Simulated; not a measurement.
# What PBE and PBE0 cost for C4H10W

C4H10W has 15 atoms, and is taken here as neutral and with spin multiplicity 3, which need not be its ground state. A run at the PBE0-D4/def2-TZVP level (224 basis functions) finished in 30 s, on 4 threads of an Arm Neoverse V2.

Neighbour distances: W–C 1.76 to 2.11 Å, C–H 1.10 to 1.12 Å. Single points, computed with an electronic-structure code. Settings: def2-TZVP (224 functions); unrestricted; no search from other starts; core potential. Each one ran with 4 threads of an Arm Neoverse V2.

| Method | Energy (hartree) | Wall time | Notes |
| --- | --- | --- | --- |
| PBE-D4 | −225.26314 | 11 s | started from an earlier run |
| r²SCAN-D4 | −225.37923 | 26 s | started from an earlier run |
| PBE0-D4 | −225.23116 | 30 s |  |

No ratio to PBE-D4 is drawn for r²SCAN-D4 or PBE0-D4, because of different settings or a start from an earlier run.

The PBE0-D4 run was launched with `dft run in.yaml --threads 4 --pin off --events-out ev --progress --plain --max-ram 4787MiB`.

Each time is the wall time of a single run on a shared host, where other jobs can slow it. The program was a development build of December 2026, and later builds may differ in speed. The results hold for the settings shown, and need not be converged.
